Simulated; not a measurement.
# Timings for CH6Al2Si: LDA, CCSD(T) and more

CH6Al2Si has 10 atoms, and is taken here as neutral and with spin multiplicity 1. A run at the CCSD(T)/def2-TZVPP level (241 basis functions) finished in 8.0 min, on 2 threads of an Arm Neoverse V1. Every run below took under ten minutes.

Neighbour distances include: Al–Si 2.32 Å, Al–Al 2.58 Å, Si–C 1.88 Å, Al–C 1.86 to 2.11 Å. Single points, computed with an electronic-structure code. Hardware for each run: 2 threads of an Arm Neoverse V1.

| Method | Basis | Energy (hartree) | Correlation energy (hartree) | HOMO–LUMO gap (eV) | Dipole (D) | Wall time | Notes |
| --- | --- | --- | --- | --- | --- | --- | --- |
| LDA | def2-TZVPP (241 functions) | −812.39118 | – | 2.61 | – | 2.3 s |  |
| revPBE-D4 | def2-TZVPP (241 functions) | −815.90263 | – | 2.76 | – | 3.8 s |  |
| B97M-V | def2-TZVPP (241 functions) | −815.88168 | – | 2.99 | – | 16 s |  |
| r²SCAN-D4 | def2-TZVPP (241 functions) | −815.95404 | – | 3.11 | 2.06 | 9.0 s | also forces |
| HSE06-D4 | def2-TZVPP (241 functions) | −815.64000 | – | 3.59 | – | 6.0 s |  |
| PBE0-D4 | def2-TZVPP (241 functions) | −815.66195 | – | 4.34 | – | 5.5 s |  |
| r²SCANh-D4 | def2-TZVPP (241 functions) | −815.94685 | – | 3.70 | – | 9.5 s |  |
| PBE-QIDH | def2-TZVPP (241 functions) | −815.38373 | – | – | – | 10 s | 16 frozen orbitals |
| MP2 | def2-QZVPP (447 functions) | −814.62479 | −0.49125 | – | – | 32 s | 16 frozen orbitals |
| RPA@PBE | def2-TZVPP (241 functions) | −814.91444 | −0.86236 | – | – | 9.0 s | 16 frozen orbitals |
| CCSD(T) | def2-TZVPP (241 functions) | −814.64137 | −0.53244 | – | – | 8.0 min | 16 frozen orbitals |

At the same numerical settings on the same kind of machine, PBE-QIDH/def2-TZVPP took about 4.3 times as long as LDA/def2-TZVPP, RPA@PBE/def2-TZVPP about 3.9 times and CCSD(T)/def2-TZVPP about 210 times. No ratio to LDA/def2-TZVPP is drawn for r²SCAN-D4/def2-TZVPP or MP2/def2-QZVPP, since the runs differ in settings.

The CCSD(T)/def2-TZVPP run was launched with `dft run in.yaml --threads 2 --pin off --events-out ev --progress --plain --max-ram 4352MiB`.

Times are wall-clock times, each measured once on a host shared with other jobs, which makes it rough. The program was a development build of December 2026, and later builds may differ in speed. Unless noted, its times include a search for a lower state from other starts. The results hold for the settings shown, and need not be converged.
